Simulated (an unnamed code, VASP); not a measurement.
# Timings for Mn3RuN: PBE and r²SCAN

The system is a crystal of composition Mn3RuN. A run at the r²SCAN level (5 atoms, 5×5×5 k mesh) needed 2.5 s in the unnamed code, on 1 thread of an AMD EPYC 9R45 (Zen 5).

Starting cell: 5 atoms, space group Pm-3m, edges of 3.886 Å, angles of 90°, 11.73 Å³ per atom. Relaxation of cell and atoms, run with VASP 6.6.1. Settings: plane waves to 600 eV with PAW (Mn_pv, N, Ru_pv); a 5×5×5 k mesh; no spin polarisation; PBE+U (U = 6 eV on Mn). Result: relaxed volume 10.48 Å³/atom, no gap.

Another cell: 5 atoms, space group Pm-3m, edges of 3.788 Å, angles of 90°, 10.87 Å³ per atom. Single point with forces, stress and fields on a grid, run with the unnamed code. Settings: plane waves to 500 eV with PAW; a 5×5×5 k mesh; no spin polarisation. r²SCAN took 2.5 s on 1 thread of an AMD EPYC 9R45 (Zen 5). Result: no gap, pressure −15.8 GPa.

The r²SCAN run was launched with `dft run input.yaml --threads 1 --pin off --max-ram 2560MiB --backend cpu --events-out ev --progress --plain --runs-dir out`.

Times are wall-clock times, each measured once on a shared host, where other jobs can slow it. The unnamed code was a development build of December 2026, and later builds may differ in speed. The results hold for the settings shown, and need not be converged.
